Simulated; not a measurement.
# How long does PBE0 take for C3H12GaP?

C3H12GaP has 17 atoms, and is taken here with a charge of −1 and with spin multiplicity 2. A run at the PBE0-D3(BJ)-ATM/def2-mTZVP level (151 basis functions) finished in 2.1 min, on 8 threads of an Intel Xeon at 2.5 GHz. Every run below took under five minutes.

Neighbour distances: Ga–P 2.65 Å, Ga–C 1.99 Å, P–H 1.41 Å, C–H 1.09 Å. Single points with forces, run with an electronic-structure code. Settings: unrestricted. Each one ran with 8 threads of an Intel Xeon at 2.5 GHz.
- PBE (def2-TZVPD, 316 functions): 1.9 min; energy −2387.14002 hartree
- PBE0-D3(BJ)-ATM (def2-mTZVP, 151 functions): 2.1 min; energy −2387.17929 hartree

No cost ratio is given, since the runs differ in settings.

The PBE0-D3(BJ)-ATM/def2-mTZVP run was launched with `dft run in.yaml --threads 8 --pin off --events-out ev --progress --plain --max-ram 20889MiB`.

Each time is the wall time of a single run on a host shared with other jobs, which makes it rough. The program was a development build of December 2026, and later builds may differ in speed. Unless noted, its times include a search for a lower state from other starts. Results belong to these settings; their convergence is not shown here.
